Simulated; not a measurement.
# Timings for C3H9MoNO: LDA, CCSD(T) and more

C3H9MoNO (SMILES C[N]=[Mo]([CH3])([CH3])=[O]) has 15 atoms, and is taken here as neutral and with spin multiplicity 1. A run at the CCSD(T)/def2-SVP level (146 basis functions) finished in 63 s, on 4 threads of an Arm Neoverse V1. Every run below took under five minutes.

Neighbour distances include: Mo–O 1.68 Å, Mo–N 1.72 Å, Mo–C 2.11 Å, C–N 1.42 Å. Single points, run with an electronic-structure code. Settings: core potential. Each one ran with 4 threads of an Arm Neoverse V1.

| Method | Basis | Energy (hartree) | Correlation energy (hartree) | HOMO–LUMO gap (eV) | Dipole (D) | Wall time | Notes |
| --- | --- | --- | --- | --- | --- | --- | --- |
| LDA | def2-TZVPP (337 functions) | −315.87135 | – | 3.48 | – | 2.7 s |  |
| BLYP-D4 | def2-TZVPP (337 functions) | −318.02213 | – | 3.49 | – | 4.8 s |  |
| B97M-V | def2-TZVPP (337 functions) | −318.06968 | – | 3.92 | – | 22 s |  |
| r²SCAN-D4 | def2-TZVPP (337 functions) | −318.00147 | – | 3.85 | 2.06 | 11 s | also forces |
| HF | def2-SVPD (209 functions) | −315.45028 | – | – | 2.59 | 15 s | also forces |
| HSE06-D4 | def2-TZVPP (337 functions) | −317.77197 | – | 4.78 | – | 7.5 s |  |
| LC-ωPBE | def2-TZVPP (337 functions) | −317.92277 | – | 10.40 | – | 6.0 s |  |
| PBE0-D4 | def2-TZVPP (337 functions) | −317.78645 | – | 5.56 | – | 7.0 s |  |
| B2PLYP | def2-TZVPP (337 functions) | −317.80945 | – | – | – | 17 s | 5 frozen orbitals |
| MP2 | def2-TZVPP (337 functions) | −317.37427 | −1.61429 | – | – | 12 s | 5 frozen orbitals |
| RPA@PBE | def2-TZVPP (337 functions) | −318.06765 | −2.39430 | – | – | 19 s | 5 frozen orbitals |
| CCSD(T) | def2-SVP (146 functions) | −316.73874 | −1.30451 | – | – | 63 s | 5 frozen orbitals |

With matching settings and hardware, B2PLYP/def2-TZVPP took about 6.1 times as long as LDA/def2-TZVPP, MP2/def2-TZVPP about 4.2 times and RPA@PBE/def2-TZVPP about 6.8 times. No ratio to LDA/def2-TZVPP is drawn for r²SCAN-D4/def2-TZVPP or CCSD(T)/def2-SVP, since the runs differ in settings.

The CCSD(T)/def2-SVP run was launched with `dft run in.yaml --threads 4 --pin off --events-out ev --progress --plain --max-ram 11315MiB`.

Each time is the wall time of a single run on a host shared with other jobs, which makes it rough. The times of the program are those of a development build of December 2026. Unless noted, its times include a search for a lower state from other starts. Results belong to these settings; their convergence is not shown here.
